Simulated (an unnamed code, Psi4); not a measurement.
# GaPH3F3 at 13 levels of theory: results, times and hardware

GaPH3F3 has 8 atoms, and is taken here as neutral and with spin multiplicity 1. A run at the CCSD(T)/def2-TZVPP level (225 basis functions) took 2.8 min in the unnamed code, on 4 threads of an Arm Neoverse V1.

Neighbour distances: P–F 1.57 to 1.60 Å, Ga–H 1.57 to 1.58 Å. No bond of normal length joins PF3 and GaH3, which come within 2.51 Å. Single points, computed with the unnamed code. Each one ran with 4 threads of an Arm Neoverse V1.

| Method | Basis | Energy (hartree) | Correlation energy (hartree) | HOMO–LUMO gap (eV) | Dipole (D) | Wall time | Notes |
| --- | --- | --- | --- | --- | --- | --- | --- |
| LDA | def2-TZVPP (225 functions) | −2561.56040 | – | 4.76 | – | 1.1 s |  |
| BLYP-D4 | def2-TZVPP (225 functions) | −2567.82546 | – | 5.01 | – | 1.6 s |  |
| B97M-V | def2-TZVPP (225 functions) | −2567.20778 | – | 5.54 | – | 7.0 s |  |
| r²SCAN-D4 | def2-TZVPP (225 functions) | −2567.60949 | – | 5.62 | 1.16 | 4.1 s | also forces |
| HSE06-D4 | def2-TZVPP (225 functions) | −2567.07844 | – | 6.35 | – | 3.2 s |  |
| PBE0-D4 | def2-TZVPP (225 functions) | −2567.09832 | – | 7.12 | – | 2.9 s |  |
| r²SCAN0-D4 | def2-TZVPP (225 functions) | −2567.53604 | – | 7.51 | – | 4.9 s |  |
| PBE-QIDH | def2-TZVPP (225 functions) | −2566.63860 | – | – | – | 4.9 s | 17 frozen orbitals |
| MP2 | def2-QZVPP (420 functions) | −2565.82018 | −1.47177 | – | – | 17 s | 17 frozen orbitals |
| RPA@PBE | def2-TZVPP (225 functions) | −2565.95148 | −1.76403 | – | – | 4.4 s | 17 frozen orbitals |
| CCSD(T) | def2-TZVPP (225 functions) | −2565.47550 | −1.19385 | – | – | 2.8 min | 17 frozen orbitals |

With matching settings and hardware, PBE-QIDH/def2-TZVPP took about 4.6 times as long as LDA/def2-TZVPP, RPA@PBE/def2-TZVPP about 4.2 times and CCSD(T)/def2-TZVPP about 160 times. No ratio to LDA/def2-TZVPP is drawn for r²SCAN-D4/def2-TZVPP or MP2/def2-QZVPP, since the runs differ in settings.

Another geometry was used too. Neighbour distances: P–F 1.57 to 1.60 Å, Ga–H 1.57 to 1.58 Å. No bond of normal length joins PF3 and GaH3, which come within 2.50 Å. Single points, run with Psi4 1.11. Settings: density fitting.

| Method | Basis | Energy (hartree) | Correlation energy (hartree) | HOMO–LUMO gap (eV) | Dipole (D) | Notes |
| --- | --- | --- | --- | --- | --- | --- |
| PBE-D4 | def2-TZVPP (225 functions) | −2567.03361 | – | 5.00 | 1.16 |  |
| r²SCAN-D4 | def2-TZVPP (225 functions) | −2567.60961 | – | 5.61 | 1.15 |  |
| ωB97M-V | def2-TZVPP (225 functions) | −2567.57082 | – | 11.21 | 1.29 |  |
| MP2 | def2-QZVPP (420 functions) | −2565.81949 | −1.47147 | – | – | 17 frozen orbitals; density fitting for correlation |

No ratio to PBE-D4/def2-TZVPP is drawn for r²SCAN-D4/def2-TZVPP, ωB97M-V/def2-TZVPP or MP2/def2-QZVPP, since the runs differ in hardware or settings.

The CCSD(T)/def2-TZVPP run was launched with `dft run in.yaml --threads 4 --pin off --events-out ev --progress --plain --max-ram 10444MiB`.

Each time is the wall time of a single run on a host shared with other jobs, which makes it rough. The times of the unnamed code are those of a development build of December 2026. Unless noted, its times include a search for a lower state from other starts. Results belong to these settings; their convergence is not shown here.
